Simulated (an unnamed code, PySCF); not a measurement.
AlF3 at 14 levels of theory: results, times and hardware

AlF3 has 4 atoms, and is taken here with a charge of −1 and with spin multiplicity 2. A run at the CCSD(T)/def2-SVP level (60 basis functions) finished in 2.3 s in the unnamed code, on 1 thread of an Arm Neoverse V2. Every run below took under a minute.

Neighbour distances: Al–F 1.71 Å. Single points, run with the unnamed code. Settings: def2-SVP (60 functions); unrestricted. Each one ran with 1 thread of an Arm Neoverse V2.

Method   Energy (hartree)  Correlation energy (hartree)  Wall time  Notes
PBE      −541.45534        –                             1.3 s
SVWN5    −538.93430        –                             0.64 s
r²SCAN   −541.73280        –                             4.2 s
HF       −540.15091        –                             0.32 s
B3LYP    −541.89884        –                             1.6 s
PBE0-D4  −541.48288        –                             1.7 s
ωB97M-V  −541.78679        –                             7.8 s
B2PLYP   −541.54654        –                             2.0 s      8 frozen orbitals
MP2      −540.76489        −0.61398                      0.42 s     8 frozen orbitals
RPA@PBE  −541.00128        −0.89220                      1.7 s      8 frozen orbitals
CCSD(T)  −540.77906        −0.62814                      2.3 s      8 frozen orbitals

No ratio to PBE is drawn for the higher levels, because of different settings or searches for a lower state. MP2 gives 98 % of the correlation energy of CCSD(T).

Another geometry was used too. Neighbour distances: Al–F 1.65 Å. Single points, computed with PySCF 2.14.0 (with in-house routines). Settings: ma-def2-TZVP (146 functions); unrestricted; density fitting. Each one ran with 1 thread of an Intel Xeon at 2.8 GHz.

Method       Energy (hartree)
PBE-D3(BJ)   −541.93416
TPSS-D3(BJ)  −542.37846
PBE0-D3(BJ)  −541.94729

The highest filled level lies above zero in at least one run, where the extra charge is then held only by the finite basis.

The CCSD(T)/def2-SVP run was launched with:
    dft run job.yaml --threads 1 --pin off --max-ram 3480MiB --events-out events.jsonl --progress --plain --runs-dir runs

Times are wall-clock times, each measured once on a host shared with other jobs, which makes it rough. The unnamed code was a development build of December 2026, and later builds may differ in speed. Unless noted, its times include a search for a lower state from other starts. Results belong to these settings; their convergence is not shown here.
